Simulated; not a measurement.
# How long does CCSD(T) take for C3H12GaNO?

C3H12GaNO (SMILES CO[CH](C)[GaH2-][NH3+]) has 18 atoms, and is taken here as neutral and with spin multiplicity 1. A run at the CCSD(T)/def2-SVP level (162 basis functions) finished in 75 s, on 4 threads of an Arm Neoverse V1. Every run below took under five minutes.

Neighbour distances include: Ga–N 2.14 Å, Ga–C 2.05 Å, C–O 1.41 to 1.45 Å, C–C 1.53 Å. Single points, computed with an electronic-structure code. Each one ran with 4 threads of an Arm Neoverse V1.

| Method | Basis | Energy (hartree) | Correlation energy (hartree) | Wall time | Notes |
| --- | --- | --- | --- | --- | --- |
| MP2 | def2-TZVPP (371 functions) | −2174.48219 | −1.24748 | 14 s | 14 frozen orbitals |
| CCSD(T) | def2-SVP (162 functions) | −2173.82699 | −1.12466 | 75 s | 14 frozen orbitals |

No ratio is drawn from the two times, since the runs differ in settings.

Another geometry was used too. Neighbour distances include: Ga–N 2.15 Å, Ga–C 2.03 Å, C–O 1.41 to 1.45 Å, C–C 1.53 Å. Single point, run with an electronic-structure code. Settings: def2-SVP (162 functions); no search from other starts. r²SCAN-D4 took 2.5 s on 4 threads of an Arm Neoverse V1. Result: energy −2175.76134 hartree.

The CCSD(T)/def2-SVP run was launched with `dft run input.yaml --threads 4 --pin off --max-ram 7830MiB --events-out events.jsonl --progress --plain --runs-dir runs`.

Each time is the wall time of a single run on a host shared with other jobs, which makes it rough. The times of the program are those of a development build of December 2026. Unless noted, its times include a search for a lower state from other starts. Results belong to these settings; their convergence is not shown here.
